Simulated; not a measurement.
# C at 3 levels of theory: results, times and hardware

The system is a periodic cell of composition C. A run at the HSE06 level (24 atoms, 1×1×1 shifted k mesh) finished in 5.1 s, on one NVIDIA H100 GPU and 2 threads of an AMD EPYC 7R13 (Zen 3). Every run below took under ten seconds.

Cell: 24 atoms, space group Fd-3m, edges of 5.026, 5.026 and 7.539 Å, angles of 60°, 5.61 Å³ per atom. Single points with forces, populations and analysis of states, run with an electronic-structure code. Settings: a 1×1×1 shifted k mesh; no spin polarisation; symmetry off.

| Method | Basis | Gap (eV) | Largest force (eV/Å) | Wall time | Hardware | Notes |
| --- | --- | --- | --- | --- | --- | --- |
| PBEsol | PAW, 420 eV | 4.95 | 0.503 | 1.5 s | 2 threads, AMD EPYC 7R13 (Zen 3) | also stress |
| r²SCAN | PAW, 500 eV | 5.40 | 0.525 | 5.2 s | 2 threads, AMD EPYC 7R13 (Zen 3) |  |
| HSE06 | PAW, 420 eV | – | 0.527 | 5.1 s | 1 × NVIDIA H100 + 2 threads, AMD EPYC 7R13 (Zen 3) |  |

No ratio to PBEsol is drawn for r²SCAN or HSE06, since the runs differ in hardware or settings. At one k point in this cell, the results of HSE06 may be off. The forces show that the atoms are well away from equilibrium.

The HSE06 run was launched with `dft run in.yaml --threads 2 --pin off --max-ram 20900MiB --runs-dir r --events-out ev --progress --plain --backend cuda --devices 0, --max-vram 18GiB`.

Each time is the wall time of a single run on a host shared with other jobs, which makes it rough. Other jobs may have used the GPU too. The times of the program are those of a development build of December 2026. Gaps are read on the k mesh, which can miss the band edges. The 1×1×1 mesh is coarse, and a denser one would cost more. The results hold for the settings shown, and need not be converged.
